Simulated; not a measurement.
# Cu2F2: results and run times by method

Cu2F2 has 4 atoms, and is taken here with a charge of +1 and with spin multiplicity 2. A run at the CCSD(T)/def2-TZVP level (152 basis functions) finished in 2.4 min, on 4 threads of an Arm Neoverse V2, building on an earlier run.

Neighbour distances: Cu–Cu 2.92 Å, Cu–F 1.92 Å. Single points, run with an electronic-structure code. Settings: def2-TZVP (152 functions); unrestricted; no search from other starts; started from an earlier run. Each run used 4 threads of an Arm Neoverse V2.

| Method | Energy (hartree) | Correlation energy (hartree) | Wall time | Notes |
| --- | --- | --- | --- | --- |
| PBE-D4 | −3479.89045 | – | 2.6 s |  |
| r²SCAN-D4 | −3480.46082 | – | 6.5 s | also forces |
| HF | −3476.65517 | – | 3.7 s |  |
| B3LYP-D4 | −3480.65299 | – | 4.3 s |  |
| HSE06-D4 | −3479.85963 | – | 4.3 s |  |
| PBE0-D4 | −3479.87234 | – | 6.0 s |  |
| CCSD(T) | −3477.85249 | −1.19732 | 2.4 min | 20 frozen orbitals |

No ratio to PBE-D4 is drawn for the higher levels, because of different settings or a start from an earlier run.

The CCSD(T) run was launched with `dft run in.yaml --threads 4 --pin off --events-out ev --progress --plain --max-ram 3916MiB`.

Each time is the wall time of a single run on a host shared with other jobs, which makes it rough. The program was a development build of December 2026, and later builds may differ in speed. Results belong to these settings; their convergence is not shown here.
